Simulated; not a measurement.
What r²SCAN and HSE06 cost for BeS

The system is a periodic cell of composition BeS. A run at the HSE06 level (64 atoms, 1×1×1 k mesh) finished in 32 s, on one NVIDIA H100 GPU and 2 threads of an AMD EPYC 7R13 (Zen 3). Every run below took under a minute.

Cell: 64 atoms, space group F-43m, edges of 9.676 Å, angles of 90°, 14.15 Å³ per atom. Single points with forces, populations and analysis of states, computed with an electronic-structure code. Settings: a 1×1×1 k mesh; no spin polarisation. Hardware for each run: one NVIDIA H100 GPU and 2 threads of an AMD EPYC 7R13 (Zen 3).

Method  Basis        Gap (eV)  Wall time
r²SCAN  PAW, 500 eV  3.53      21 s
HSE06   PAW, 420 eV  –         32 s

No ratio is drawn from the two times, since the runs differ in settings. At one k point in this cell, the results of HSE06 may be off.

The HSE06 run was launched with:
    dft run in.yaml --threads 2 --pin off --max-ram 30400MiB --runs-dir r --events-out ev --progress --plain --backend cuda --devices 0, --max-vram 18GiB

Each time is the wall time of a single run on a host shared with other jobs, which makes it rough. Other jobs may have used the GPU too. The times of the program are those of a development build of December 2026. Gaps are read on the k mesh, which can miss the band edges. Results belong to these settings; their convergence is not shown here.
